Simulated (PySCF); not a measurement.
The cost of calculations on ReO2F4

ReO2F4 has 7 atoms, and is taken here with a charge of −1 and with spin multiplicity 1. A run at the PBE0 level (116 basis functions) took 6.5 s in PySCF, on 2 threads of an Arm Neoverse V1, building on an earlier run. Every run below took under a minute.

Neighbour distances: Re–F 1.89 to 1.95 Å, Re–O 1.72 Å. Single points with forces, run with PySCF 2.14.0. Settings: Re def2-SVP with ECP60, O def2-SVP, F def2-SVP (116 functions); density fitting; started from an earlier run. Each one ran with 2 threads of an Arm Neoverse V1.

Method  Energy (hartree)  HOMO–LUMO gap (eV)  Wall time
BLYP    −627.94339        3.23                7.1 s
BP86    −628.12365        3.25                7.2 s
TPSS    −628.04185        3.38                10 s
PBE0    −627.39972        5.61                6.5 s

No ratio to BLYP is drawn for TPSS or PBE0, because of a start from an earlier run.

The PBE0 run was launched with:
    OMP_NUM_THREADS=2 python run.py

Each time is the wall time of a single run on a host shared with other jobs, which makes it rough. The results hold for the settings shown, and need not be converged.
